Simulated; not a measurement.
# SiH3O4 at 6 levels of theory: results, times and hardware

SiH3O4 has 8 atoms, and is taken here with a charge of +1 and with spin multiplicity 1. A run at the MP2/def2-SVP level (89 basis functions) took 0.91 s, on 1 thread of an Arm Neoverse V2. Every run below took under ten seconds.

Neighbour distances: Si–O 1.58 to 1.83 Å, O–O 1.51 Å, O–H 0.97 to 0.99 Å. Single points, computed with an electronic-structure code. Settings: def2-SVP (89 functions). Each run used 1 thread of an Arm Neoverse V2.
- PBE: 1.3 s; energy −591.14177 hartree
- r²SCAN: 3.6 s; energy −591.42490 hartree
- HF: 0.66 s; energy −589.53478 hartree
- B3LYP: 1.9 s; energy −591.60727 hartree
- ωB97M-V: 7.5 s; energy −591.49525 hartree
- MP2 (9 frozen orbitals): 0.91 s; energy −590.36395 hartree, correlation energy −0.82917 hartree

At the same numerical settings on the same kind of machine, r²SCAN took about 2.7 times as long as PBE, and ωB97M-V about 5.7 times. No ratio to PBE is drawn for MP2, because of a very short run.

The MP2 run was launched with `dft run run.yaml --threads 1 --pin off --max-ram 3480MiB --events-out events.jsonl --progress --plain --runs-dir runs`.

Each time is the wall time of a single run on a host shared with other jobs, which makes it rough. The times of the program are those of a development build of December 2026. Unless noted, its times include a search for a lower state from other starts. Results belong to these settings; their convergence is not shown here.
